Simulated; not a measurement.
# C24H14S8 at 2 levels of theory: results, times and hardware

C24H14S8 has 46 atoms, and is taken here with a charge of +1 and with spin multiplicity 2. A run at the PBE0-D4/def2-SVP level (550 basis functions) finished in 12 s, on one NVIDIA H100 GPU and 2 threads of an AMD EPYC 7R13 (Zen 3). Every run below took under a minute.

Neighbour distances: C–S 1.75 to 1.76 Å, C–C 1.39 to 1.44 Å, S–H 1.37 Å, C–H 1.10 Å. Single points, run with an electronic-structure code. Settings: def2-SVP (550 functions); unrestricted; no search from other starts; density fitting. Each run used one NVIDIA H100 GPU and 2 threads of an AMD EPYC 7R13 (Zen 3).
- PBE-D4 (started from an earlier run): 7.0 s; energy −4104.22768 hartree
- PBE0-D4: 12 s; energy −4104.51080 hartree

No ratio is drawn from the two times, since the runs differ in settings.

The PBE0-D4 run was launched with `dft run in.yaml --threads 2 --pin off --events-out ev --progress --plain --max-ram 20480MiB --backend cuda --devices 0, --max-vram 18GiB`.

Times are wall-clock times, each measured once on a shared host, where other jobs can slow it. Other jobs may have used the GPU too. The times of the program are those of a development build of December 2026. The results hold for the settings shown, and need not be converged.
